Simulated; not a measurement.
What PBE and MP2 cost for Si4Se4

Si4Se4 has 8 atoms, and is taken here with a charge of +1 and with spin multiplicity 4, which need not be its ground state. A run at the MP2/def2-SVP level (200 basis functions) took 43 s, on 4 threads of an Arm Neoverse N1, building on an earlier run. Every run below took under five minutes.

Neighbour distances: Si–Se 2.31 to 2.50 Å, Si–Si 2.56 Å. Single points, computed with an electronic-structure code. Settings: unrestricted; no search from other starts. Each run used 4 threads of an Arm Neoverse N1.

Method     Basis                      Energy (hartree)  Correlation energy (hartree)  Wall time  Notes
BLYP-D4    def2-TZVP (340 functions)  −10764.32174      –                             35 s       started from an earlier run
PBE-D4     def2-TZVP (340 functions)  −10762.14239      –                             37 s       started from an earlier run
r²SCAN-D4  def2-TZVP (340 functions)  −10763.96848      –                             1.7 min    started from an earlier run
HF         6-31G (160 functions)      −10753.22412      –                             22 s
B3LYP-D4   6-31G (160 functions)      −10762.60608      –                             25 s
LC-ωPBE    def2-TZVP (340 functions)  −10762.32796      –                             2.4 min    started from an earlier run
PBE0-D4    def2-TZVP (340 functions)  −10762.52115      –                             1.7 min    started from an earlier run
MP2        def2-SVP (200 functions)   −10754.62709      −1.24047                      43 s       56 frozen orbitals; started from an earlier run

On like hardware and at like settings, B3LYP-D4/6-31G took about 1.2 times as long as HF/6-31G. No ratio to HF/6-31G is drawn for LC-ωPBE/def2-TZVP, PBE0-D4/def2-TZVP or MP2/def2-SVP, since the runs differ in settings.

The MP2/def2-SVP run was launched with:
    dft run in.yaml --threads 4 --pin off --events-out ev --progress --plain --max-ram 6963MiB

Times are wall-clock times, each measured once on a shared host, where other jobs can slow it. The times of the program are those of a development build of December 2026. Results belong to these settings; their convergence is not shown here.
